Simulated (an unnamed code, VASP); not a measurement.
# How long does r²SCAN take for Ni8In6Al8P6?

The system is an interface cell of composition Ni8In6Al8P6. A relaxation of the atoms at the r²SCAN+rVV10 level (28 atoms, 10×8×1 k mesh) finished in 58 s in the unnamed code, on one NVIDIA H100 GPU and 2 threads of an AMD EPYC 7R13 (Zen 3).

Starting cell: 28 atoms, edges of 4.162, 5.886 and 30.858 Å, angles of 90°. Relaxation of the atoms, computed with the unnamed code. Settings: plane waves to 500 eV with PAW (an earlier set); a 10×8×1 k mesh; no spin polarisation. r²SCAN+rVV10 took 58 s on one NVIDIA H100 GPU and 2 threads of an AMD EPYC 7R13 (Zen 3). Result: no gap.

Another structure of this composition: 28 atoms, edges of 4.214, 5.960 and 30.610 Å, angles of 90°. Single point with forces and stress, computed with VASP 6.6.1. Settings: plane waves to 520 eV with PAW (Al, In_d, Ni, P); an 8×6×1 k mesh; no spin polarisation; PBE. Result: no gap, largest force 0.024 eV/Å.

Each time is the wall time of a single run on a shared host, where other jobs can slow it. Other jobs may have used the GPU too. The unnamed code was a development build of December 2026, and later builds may differ in speed. The results hold for the settings shown, and need not be converged.
